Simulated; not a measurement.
# SiTeO: results and run times by method

The system is a slab of composition SiTeO. A run at the HSE06 level (3 atoms, 6×6×1 k mesh) took 57 s, on 4 threads of an Arm Neoverse V1. Every run below took under a minute.

Cell: 3 atoms, edges of 3.116, 3.116 and 30.253 Å, angles of 90°, 90° and 120°. Single points, run with an electronic-structure code. Settings: no spin polarisation.

| Method | Basis | k mesh | Gap (eV) | Largest force (eV/Å) | Wall time | Hardware | Notes |
| --- | --- | --- | --- | --- | --- | --- | --- |
| PBE | PAW, 420 eV | 12×12×1 | none | 0.169 | 5.9 s | 4 threads, Arm Neoverse V1 | also forces, stress and bands on a path |
| PBEsol | PAW, 420 eV | 6×6×1 | none | 0.343 | 1.8 s | 4 threads, Arm Neoverse V1 | also forces and stress |
| r²SCAN | PAW, 500 eV | 9×9×1 | none | – | 40 s | 1 × NVIDIA H100 + 2 threads, AMD EPYC 7R13 (Zen 3) | also bands on a path and Wannier functions |
| r²SCAN | PAW, 500 eV | 12×12×1 | none | 0.002 | 8.8 s | 4 threads, Arm Neoverse V1 | also forces, stress and bands on a path |
| HSE06 | PAW, 420 eV | 6×6×1 | none | 0.306 | 57 s | 4 threads, Arm Neoverse V1 | also forces and stress |

No ratio to PBE is drawn for r²SCAN (GPU), r²SCAN (CPU) or HSE06, since the runs differ in hardware or settings.

Another structure of this composition, at the start: 3 atoms, edges of 3.141, 3.141 and 28.867 Å, angles of 90°, 90° and 120°. Relaxation of the atoms and part of the cell, computed with an electronic-structure code. Settings: plane waves to 500 eV with PAW; a 12×12×1 k mesh; no spin polarisation. r²SCAN took 24 s on 4 threads of an Arm Neoverse V1. Result: no gap.

The HSE06 run was launched with `dft run input.yaml --threads 4 --pin off --max-ram 5529MiB --backend cpu --events-out ev --progress --plain --runs-dir out`.

Times are wall-clock times, each measured once on a host shared with other jobs, which makes it rough. Other jobs may have used the GPU too. The times of the program are those of a development build of December 2026. The results hold for the settings shown, and need not be converged.
